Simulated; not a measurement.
# What r²SCAN and CCSD(T) cost for C5H10OSi

C5H10OSi (SMILES O=CC1CCC1[SiH3]) has 17 atoms, and is taken here as neutral and with spin multiplicity 1. A run at the CCSD(T)/def2-SVP level (152 basis functions) finished in 4.0 min, on 2 threads of an AMD EPYC (Zen 3). Every run below took under five minutes.

Neighbour distances include: Si–C 1.90 Å, C–O 1.21 Å, C–C 1.50 to 1.56 Å, Si–H 1.49 to 1.50 Å. Single points, computed with an electronic-structure code. Each one ran with 2 threads of an AMD EPYC (Zen 3).

| Method | Basis | Energy (hartree) | Correlation energy (hartree) | Wall time | Notes |
| --- | --- | --- | --- | --- | --- |
| MP2 | def2-TZVPP (368 functions) | −560.21487 | −1.19026 | 85 s | 11 frozen orbitals |
| CCSD(T) | def2-SVP (152 functions) | −559.69843 | −1.07676 | 4.0 min | 11 frozen orbitals |

No cost ratio is given, since the runs differ in settings.

Another geometry was used too. Neighbour distances include: Si–C 1.90 Å, C–O 1.20 Å, C–C 1.49 to 1.56 Å, Si–H 1.46 Å. Single point, computed with an electronic-structure code. Settings: def2-SVP (152 functions); no search from other starts. r²SCAN-D4 took 8.4 s on 2 threads of an AMD EPYC (Zen 3). Result: energy −560.73981 hartree, HOMO–LUMO gap 4.37 eV.

The CCSD(T)/def2-SVP run was launched with `dft run input.yaml --threads 2 --pin off --max-ram 5220MiB --events-out events.jsonl --progress --plain --runs-dir runs`.

Times are wall-clock times, each measured once on a shared host, where other jobs can slow it. The times of the program are those of a development build of December 2026. Unless noted, its times include a search for a lower state from other starts. Results belong to these settings; their convergence is not shown here.
